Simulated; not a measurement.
# Timings for C3H9NS: LDA, CCSD(T) and more

C3H9NS (SMILES CC(N)CS) has 14 atoms, and is taken here as neutral and with spin multiplicity 1. A run at the CCSD(T)/def2-TZVPP level (292 basis functions) needed 5.6 min, on 4 threads of an Arm Neoverse V1.

Neighbour distances include: C–S 1.81 Å, C–N 1.45 Å, C–C 1.52 Å, S–H 1.34 Å. Single points, computed with an electronic-structure code. Hardware for each run: 4 threads of an Arm Neoverse V1.

| Method | Basis | Energy (hartree) | Correlation energy (hartree) | HOMO–LUMO gap (eV) | Dipole (D) | Wall time | Notes |
| --- | --- | --- | --- | --- | --- | --- | --- |
| LDA | def2-TZVPP (292 functions) | −569.80601 | – | 5.02 | – | 1.6 s |  |
| BLYP-D4 | def2-TZVPP (292 functions) | −572.68563 | – | 5.01 | – | 2.9 s |  |
| B97M-V | def2-TZVPP (292 functions) | −572.65395 | – | 5.66 | – | 12 s |  |
| r²SCAN-D4 | def2-TZVPP (292 functions) | −572.62946 | – | 5.74 | 1.63 | 6.5 s | also forces |
| HF | def2-TZVPD (275 functions) | −570.89806 | – | – | 1.71 | 4.3 s | also forces |
| HSE06-D4 | def2-TZVPP (292 functions) | −572.40223 | – | 6.52 | – | 4.3 s |  |
| PBE0-D4 | def2-TZVPP (292 functions) | −572.42090 | – | 7.30 | – | 3.9 s |  |
| ωB97X-V | def2-TZVPP (292 functions) | −572.65272 | – | 11.71 | – | 10 s |  |
| B2PLYP | def2-TZVPP (292 functions) | −572.47314 | – | – | – | 7.5 s | 9 frozen orbitals |
| MP2 | def2-QZVPP (568 functions) | −571.90937 | −0.98883 | – | – | 38 s | 9 frozen orbitals |
| RPA@PBE | def2-TZVPP (292 functions) | −572.38857 | −1.53973 | – | – | 8.5 s | 9 frozen orbitals |
| CCSD(T) | def2-TZVPP (292 functions) | −571.92128 | −1.02052 | – | – | 5.6 min | 9 frozen orbitals |

On like hardware and at like settings, B2PLYP/def2-TZVPP took about 4.6 times as long as LDA/def2-TZVPP, RPA@PBE/def2-TZVPP about 5.2 times and CCSD(T)/def2-TZVPP about 200 times. No ratio to LDA/def2-TZVPP is drawn for r²SCAN-D4/def2-TZVPP or MP2/def2-QZVPP, since the runs differ in settings.

The CCSD(T)/def2-TZVPP run was launched with `dft run in.yaml --threads 4 --pin off --events-out ev --progress --plain --max-ram 10444MiB`.

Each time is the wall time of a single run on a shared host, where other jobs can slow it. The program was a development build of December 2026, and later builds may differ in speed. Unless noted, its times include a search for a lower state from other starts. The results hold for the settings shown, and need not be converged.
